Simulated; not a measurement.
# The cost of calculations on BSi2H7Se

BSi2H7Se (SMILES B[SiH2][Se][SiH3]) has 11 atoms, and is taken here as neutral and with spin multiplicity 1. A geometry optimisation at the PBE0-D4/def2-TZVP level (195 basis functions) took 2.3 min, on 4 threads of an AMD EPYC 9B14. Every run below took under five minutes.

Neighbour distances at the start: Si–Se 2.30 to 2.32 Å, B–Si 2.02 Å, Si–H 1.50 to 1.51 Å, B–H 1.21 to 1.22 Å. Geometry optimisations, computed with an electronic-structure code.

| Method | Basis | Energy (hartree) | Dipole (D) | Wall time | Hardware |
| --- | --- | --- | --- | --- | --- |
| LDA | def2-SVP (117 functions) | −3003.03064 | 0.69 | 2.0 min | 1 thread, AMD EPYC 7R43 (Zen 3) |
| PBE0-D4 | def2-TZVP (195 functions) | −3009.07652 | 1.76 | 2.3 min | 4 threads, AMD EPYC 9B14 |

No cost ratio is given, since the runs differ in hardware and settings.

The PBE0-D4/def2-TZVP run was launched with `dft run in.yaml --threads 4 --pin off --events-out ev --progress --plain --max-ram 10444MiB`.

Each time is the wall time of a single run on a host shared with other jobs, which makes it rough. The times of the program are those of a development build of December 2026. Unless noted, its times include a search for a lower state from other starts. The results hold for the settings shown, and need not be converged.
